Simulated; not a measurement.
How long does CCSD(T) take for Si3NH7O?

Si3NH7O has 12 atoms, and is taken here as neutral and with spin multiplicity 1. A run at the CCSD(T)/def2-TZVPP level (286 basis functions) took 4.2 min, on 4 threads of an Arm Neoverse V1. Every run below took under five minutes.

Neighbour distances include: Si–Si 2.36 to 2.75 Å, Si–O 1.67 to 1.68 Å, Si–N 1.72 Å, Si–H 1.49 Å. Single points, run with an electronic-structure code. Hardware for each run: 4 threads of an Arm Neoverse V1.

Method     Basis                       Energy (hartree)  Correlation energy (hartree)  HOMO–LUMO gap (eV)  Dipole (D)  Wall time  Notes
PBE-D4     def2-TZVPP (286 functions)  −1002.24793       –                             3.79                2.66        3.6 s      also forces
r²SCAN-D4  def2-TZVPP (286 functions)  −1002.69723       –                             4.25                2.67        7.0 s      also forces
PBE0-D4    def2-TZVPP (286 functions)  −1002.33845       –                             5.67                –           4.6 s
ωB97M-V    def2-TZVPP (286 functions)  −1002.72505       –                             9.31                2.73        17 s       also forces
ωB97X-V    def2-TZVPP (286 functions)  −1002.66139       –                             9.83                –           12 s
B2PLYP     def2-TZVPP (286 functions)  −1002.38378       –                             –                   –           8.0 s      17 frozen orbitals
MP2        def2-QZVPP (534 functions)  −1001.27220       −0.86859                      –                   –           33 s       17 frozen orbitals
CCSD(T)    def2-TZVPP (286 functions)  −1001.26328       −0.89358                      –                   –           4.2 min    17 frozen orbitals

At the same numerical settings on the same kind of machine, r²SCAN-D4/def2-TZVPP took about 2.0 times as long as PBE-D4/def2-TZVPP, and ωB97M-V/def2-TZVPP about 4.8 times. No ratio to PBE-D4/def2-TZVPP is drawn for the other higher levels, since the runs differ in settings.

The CCSD(T)/def2-TZVPP run was launched with:
    dft run in.yaml --threads 4 --pin off --events-out ev --progress --plain --max-ram 10444MiB

Times are wall-clock times, each measured once on a host shared with other jobs, which makes it rough. The times of the program are those of a development build of December 2026. Unless noted, its times include a search for a lower state from other starts. Results belong to these settings; their convergence is not shown here.
